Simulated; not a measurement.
# CHGaN: results and run times by method

CHGaN has 4 atoms, and is taken here with a charge of +1 and with spin multiplicity 5, which need not be its ground state. A run at the CCSDT(Q)/cc-pVDZ level (60 basis functions) needed 2.1 min, on 1 thread of an Arm Neoverse V1. Every run below took under five minutes.

Neighbour distances: Ga–C 1.84 Å, C–N 1.21 Å, N–H 1.01 Å. Single points, run with an electronic-structure code. Settings: cc-pVDZ (60 functions); unrestricted. Each run used 1 thread of an Arm Neoverse V1.

| Method | Energy (hartree) | Correlation energy (hartree) | Wall time | Notes |
| --- | --- | --- | --- | --- |
| PBE | −2017.30775 | – | 5.0 s |  |
| r²SCAN | −2017.65780 | – | 25 s | also forces |
| HF | −2015.64608 | – | 3.9 s |  |
| B3LYP | −2017.75886 | – | 5.5 s |  |
| HSE06 | −2017.35042 | – | 5.5 s |  |
| ωB97M-V | −2017.57187 | – | 23 s | also forces |
| PBE-QIDH | −2016.91600 | – | 6.5 s | 16 frozen orbitals |
| RPA@PBE | −2016.04510 | −0.43491 | 7.5 s | 16 frozen orbitals |
| CCSD(T) | −2015.92250 | −0.27642 | 22 s | 16 frozen orbitals; also forces |
| CCSDT(Q) | −2015.92494 | −0.27885 | 2.1 min | 16 frozen orbitals |

No ratio to PBE is drawn for the higher levels, because of different settings or searches for a lower state. CCSDT(Q) lies 2.44 millihartree below CCSD(T).

The CCSDT(Q) run was launched with `dft run in.yaml --threads 1 --pin off --events-out ev --progress --plain --max-ram 2393MiB`.

Times are wall-clock times, each measured once on a host shared with other jobs, which makes it rough. The program was a development build of December 2026, and later builds may differ in speed. Unless noted, its times include a search for a lower state from other starts. The results hold for the settings shown, and need not be converged.
